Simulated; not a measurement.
# Timings for Ga16As3P13: r²SCAN and HSE06

The system is an interface cell of composition Ga16As3P13. A run at the HSE06 level (32 atoms, 4×4×1 k mesh) needed 26 s, on one NVIDIA GB200 GPU and 8 threads of an Arm Neoverse V2.

Cell: 32 atoms, edges of 3.846, 3.846 and 44.092 Å, angles of 90°. Single points with forces, populations and analysis of states, run with an electronic-structure code. Settings: a 4×4×1 k mesh; no spin polarisation. Each one ran with one NVIDIA GB200 GPU and 8 threads of an Arm Neoverse V2.
- r²SCAN (plane waves to 500 eV with PAW): 3.5 s; gap 1.56 eV, largest force 0.034 eV/Å
- HSE06 (plane waves to 420 eV with PAW): 26 s; gap 1.92 eV, largest force 0.031 eV/Å

No cost ratio is given, since the runs differ in settings.

The HSE06 run was launched with `dft run in.yaml --threads 8 --pin off --max-ram 118750MiB --runs-dir r --events-out ev --progress --plain --backend cuda --devices 0, --max-vram 170GiB`.

Times are wall-clock times, each measured once on a host shared with other jobs, which makes it rough. Other jobs may have used the GPU too. The times of the program are those of a development build of December 2026. Gaps lie between the cell's highest filled and lowest empty level on the k mesh. The results hold for the settings shown, and need not be converged.
